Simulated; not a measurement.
# Timings for C2MgN: MP2 and CCSD(T)

C2MgN (SMILES [C][N][C][Mg]) has 4 atoms, and is taken here as neutral and with spin multiplicity 2. A run at the CCSD(T)/def2-SVP level (60 basis functions) took 3.9 s, on 1 thread of an Intel Xeon 6975P-C (Granite Rapids). Every run below took under ten seconds.

Neighbour distances: Mg–C 2.11 Å, C–N 1.22 to 1.28 Å. Single points, run with an electronic-structure code. Settings: unrestricted. Each one ran with 1 thread of an Intel Xeon 6975P-C (Granite Rapids).

| Method | Basis | Energy (hartree) | Correlation energy (hartree) | Wall time | Notes |
| --- | --- | --- | --- | --- | --- |
| MP2 | def2-TZVPP (125 functions) | −330.31282 | −0.58524 | 6.9 s | 4 frozen orbitals |
| CCSD(T) | def2-SVP (60 functions) | −329.90331 | −0.39929 | 3.9 s | 4 frozen orbitals |

No cost ratio is given, since the runs differ in settings. ⟨S²⟩ of the unrestricted determinant reaches 1.93, against 0.75 for a pure spin state.

The CCSD(T)/def2-SVP run was launched with `dft run input.yaml --threads 1 --pin off --max-ram 2610MiB --events-out events.jsonl --progress --plain --runs-dir runs`.

Times are wall-clock times, each measured once on a host shared with other jobs, which makes it rough. The times of the program are those of a development build of December 2026. Unless noted, its times include a search for a lower state from other starts. The results hold for the settings shown, and need not be converged.
